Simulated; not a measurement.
How long does CCSD(T) take for C2H7BSSi?

C2H7BSSi (SMILES BSC(=C)[SiH3]) has 12 atoms, and is taken here as neutral and with spin multiplicity 1. A run at the CCSD(T)/def2-TZVPP level (275 basis functions) took 3.3 min, on 4 threads of an Arm Neoverse V1. Every run below took under five minutes.

Neighbour distances include: C–S 1.77 Å, B–S 1.75 Å, Si–C 1.87 Å, C–C 1.33 Å. Single points, computed with an electronic-structure code. Each one ran with 4 threads of an Arm Neoverse V1.

Method     Basis                       Energy (hartree)  Correlation energy (hartree)  HOMO–LUMO gap (eV)  Dipole (D)  Wall time  Notes
PBE-D4     def2-TZVPP (275 functions)  −792.52789        –                             4.01                1.29        3.4 s      also forces
r²SCAN-D4  def2-TZVPP (275 functions)  −792.87798        –                             4.42                1.23        6.5 s      also forces
PBE0-D4    def2-TZVPP (275 functions)  −792.60699        –                             5.92                –           4.2 s
ωB97M-V    def2-TZVPP (275 functions)  −792.89252        –                             9.95                1.18        15 s       also forces
ωB97X-V    def2-TZVPP (275 functions)  −792.86304        –                             10.23               –           11 s
B2PLYP     def2-TZVPP (275 functions)  −792.64705        –                             –                   –           7.5 s      13 frozen orbitals
MP2        def2-QZVPP (521 functions)  −791.81003        −0.78111                      –                   –           32 s       13 frozen orbitals
CCSD(T)    def2-TZVPP (275 functions)  −791.83130        −0.82720                      –                   –           3.3 min    13 frozen orbitals

With matching settings and hardware, r²SCAN-D4/def2-TZVPP took about 1.9 times as long as PBE-D4/def2-TZVPP, and ωB97M-V/def2-TZVPP about 4.4 times. No ratio to PBE-D4/def2-TZVPP is drawn for the other higher levels, since the runs differ in settings.

The CCSD(T)/def2-TZVPP run was launched with:
    dft run in.yaml --threads 4 --pin off --events-out ev --progress --plain --max-ram 10444MiB

Times are wall-clock times, each measured once on a shared host, where other jobs can slow it. The times of the program are those of a development build of December 2026. Unless noted, its times include a search for a lower state from other starts. Results belong to these settings; their convergence is not shown here.
